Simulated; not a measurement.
# Timings for C20H14N4S2: PBE and PBE0

C20H14N4S2 has 40 atoms, and is taken here with a charge of −1 and with spin multiplicity 2. A run at the PBE0-D4/def2-TZVP level (902 basis functions) needed 30 s, on one NVIDIA H100 GPU and 2 threads of an AMD EPYC 7R13 (Zen 3). Every run below took under a minute.

Neighbour distances include: C–S 1.77 Å, C–N 1.33 to 1.35 Å, C–C 1.39 to 1.48 Å, S–H 1.36 Å. Single points, computed with an electronic-structure code. Settings: def2-TZVP (902 functions); unrestricted; no search from other starts; density fitting. Each one ran with one NVIDIA H100 GPU and 2 threads of an AMD EPYC 7R13 (Zen 3).

| Method | Energy (hartree) | Wall time | Notes |
| --- | --- | --- | --- |
| PBE-D4 | −1784.89659 | 15 s | started from an earlier run |
| PBE0-D4 | −1784.99127 | 30 s |  |

No ratio is drawn from the two times, since the runs differ in settings. The highest filled level lies above zero in at least one run, where the extra charge is then held only by the finite basis.

The PBE0-D4 run was launched with `dft run in.yaml --threads 2 --pin off --events-out ev --progress --plain --max-ram 32768MiB --backend cuda --devices 0, --max-vram 18GiB`.

Times are wall-clock times, each measured once on a host shared with other jobs, which makes it rough. Other jobs may have used the GPU too. The program was a development build of December 2026, and later builds may differ in speed. The results hold for the settings shown, and need not be converged.
